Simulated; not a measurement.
# NaHf31O64: results and run times by method

The system is a supercell of composition NaHf31O64 with a charge of −2 per cell. A run at the HSE06 level (96 atoms, 1×1×1 shifted k mesh) finished in 3.3 min, on one NVIDIA GB300 GPU and 8 threads of an Arm Neoverse V2. Every run below took under five minutes.

Cell: 96 atoms, edges of 10.457, 10.035 and 10.083 Å, angles of 90°, 11.02 Å³ per atom. Single point with forces, populations and analysis of states, computed with an electronic-structure code. Settings: plane waves to 420 eV with PAW; a 1×1×1 shifted k mesh; spin-polarised; symmetry off. HSE06 took 3.3 min on one NVIDIA GB300 GPU and 8 threads of an Arm Neoverse V2. Result: gap 0.72 eV, largest force 0.778 eV/Å, net moment 1.00 μB.

At one k point in this cell, the results of HSE06 may be off. The forces show that the atoms are well away from equilibrium.

Starting cell: 96 atoms, edges of 10.457, 10.035 and 10.083 Å, angles of 90°, 11.02 Å³ per atom. Its atoms' positions may differ from those above. Relaxation of the atoms, run with an electronic-structure code. Further output: populations. Settings: plane waves to 420 eV with PAW; a 1×1×1 shifted k mesh; spin-polarised; symmetry off. PBEsol took 32 s on one NVIDIA GB300 GPU and 8 threads of an Arm Neoverse V2. Result: gap 0.07 eV, net moment 0.99 μB.

The HSE06 run was launched with `dft run in.yaml --threads 8 --pin off --max-ram 118750MiB --runs-dir r --events-out ev --progress --plain --backend cuda --devices 0,`.

Times are wall-clock times, each measured once on a host shared with other jobs, which makes it rough. Other jobs may have used the GPU too. The times of the program are those of a development build of December 2026. With spin, its times can include a search for a lower state. Gaps lie between the cell's highest filled and lowest empty level on the k mesh. Results belong to these settings; their convergence is not shown here.
